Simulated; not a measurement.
# How long does r²SCAN take for BSiHClF2?

BSiHClF2 (SMILES F[BH-](F)[Si]Cl) has 6 atoms, and is taken here with a charge of −1 and with spin multiplicity 1. A run at the r²SCAN-D4/def2-SVPD level (125 basis functions) finished in 1.1 s, on 2 threads of an Intel Xeon 6975P-C (Granite Rapids). Every run below took under ten seconds.

Neighbour distances: Si–Cl 2.27 Å, B–Si 2.03 Å, B–F 1.44 Å, B–H 1.21 Å. Single points, computed with an electronic-structure code. Each one ran with 2 threads of an Intel Xeon 6975P-C (Granite Rapids).
- r²SCAN-D4 (def2-SVPD, 125 functions; no search from other starts): 1.1 s; energy −974.43877 hartree, HOMO–LUMO gap 1.04 eV
- HF (STO-3G, 34 functions): 0.10 s; energy −961.19280 hartree

No ratio is drawn from the two times, since the runs differ in settings.

The r²SCAN-D4/def2-SVPD run was launched with `dft run input.yaml --threads 2 --pin off --max-ram 4350MiB --events-out events.jsonl --progress --plain --runs-dir runs`.

Times are wall-clock times, each measured once on a shared host, where other jobs can slow it. The times of the program are those of a development build of December 2026. Unless noted, its times include a search for a lower state from other starts. Results belong to these settings; their convergence is not shown here.
